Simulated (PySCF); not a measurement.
# The cost of calculations on C6H7N

C6H7N (SMILES CC=CC=CC#N) has 14 atoms, and is taken here as neutral and with spin multiplicity 1. An NMR calculation at the WP04/pcSseg-1 level (154 basis functions) finished in 20 s in PySCF, on 1 thread of an AMD EPYC. Every run below took under a minute.

Neighbour distances: C–N 1.16 Å, C–C 1.35 to 1.49 Å, C–H 1.09 to 1.10 Å. NMR calculations, run with PySCF 2.14.0 (with in-house routines). Settings: pcSseg-1 (154 functions); density fitting. Each one ran with 1 thread of an AMD EPYC.

| Method | Mean C shielding (ppm) | Mean H shielding (ppm) | HOMO–LUMO gap (eV) | Wall time | Notes |
| --- | --- | --- | --- | --- | --- |
| WP04 | 60.2 | 27.37 | 4.15 | 20 s |  |
| ωB97X-D | 69.5 | 26.80 | 8.40 | 40 s | continuum solvent, chloroform |

No ratio is drawn from the two times, since the runs differ in settings.

Times are wall-clock times, each measured once on a shared host, where other jobs can slow it. The results hold for the settings shown, and need not be converged.
